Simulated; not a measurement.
What r²SCAN and CCSD(T) cost for CH4AlO

CH4AlO (SMILES C[OH+][Al]) has 7 atoms, and is taken here with a charge of +1 and with spin multiplicity 1. A run at the CCSD(T)/def2-TZVPP level (160 basis functions) needed 13 s, on 2 threads of an Arm Neoverse V1. Every run below took under a minute.

Neighbour distances: Al–O 1.96 Å, C–O 1.48 Å, O–H 0.97 Å, C–H 1.09 Å. Single points, computed with an electronic-structure code. Hardware for each run: 2 threads of an Arm Neoverse V1.

Method   Basis                       Energy (hartree)  Correlation energy (hartree)  HOMO–LUMO gap (eV)  Wall time  Notes
PBE0     def2-TZVPD (156 functions)  −357.72129        –                             5.91                2.4 s      also forces
CCSD(T)  def2-TZVPP (160 functions)  −357.31994        −0.50702                      –                   13 s       7 frozen orbitals

No ratio is drawn from the two times, since the runs differ in settings.

Another geometry was used too. Neighbour distances: Al–O 1.79 Å, C–O 1.47 Å, O–H 0.98 Å, C–H 1.09 Å. Single point, run with an electronic-structure code. Settings: def2-SVP (66 functions); no search from other starts. r²SCAN-D4 took 1.1 s on 2 threads of an Arm Neoverse V1. Result: energy −357.64139 hartree.

The CCSD(T)/def2-TZVPP run was launched with:
    dft run input.yaml --threads 2 --pin off --max-ram 4350MiB --events-out events.jsonl --progress --plain --runs-dir runs

Times are wall-clock times, each measured once on a shared host, where other jobs can slow it. The program was a development build of December 2026, and later builds may differ in speed. Unless noted, its times include a search for a lower state from other starts. Results belong to these settings; their convergence is not shown here.
